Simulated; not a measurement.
# Timings for SiNH2OClF: HF and r²SCAN

SiNH2OClF (SMILES F.[Cl].[NH][Si][O]) has 7 atoms, and is taken here as neutral and with spin multiplicity 2. A run at the r²SCAN-D4/def2-SVP level (88 basis functions) finished in 4.8 s, on 2 threads of an Arm Neoverse N1.

Neighbour distances: Si–O 1.49 Å, Si–N 1.62 Å, F–H 0.97 Å, N–H 1.01 Å. No bond of normal length joins Cl, HF and SiNHO, which come within 1.87 Å. Single points, run with an electronic-structure code. Settings: unrestricted. Each run used 2 threads of an Arm Neoverse N1.
- r²SCAN-D4 (def2-SVP, 88 functions; no search from other starts): 4.8 s; energy −980.06244 hartree
- HF (STO-3G, 35 functions): 1.1 s; energy −966.72278 hartree

No cost ratio is given, since the runs differ in settings.

The r²SCAN-D4/def2-SVP run was launched with `dft run input.yaml --threads 2 --pin off --max-ram 4350MiB --events-out events.jsonl --progress --plain --runs-dir runs`.

Times are wall-clock times, each measured once on a shared host, where other jobs can slow it. The times of the program are those of a development build of December 2026. Unless noted, its times include a search for a lower state from other starts. Results belong to these settings; their convergence is not shown here.
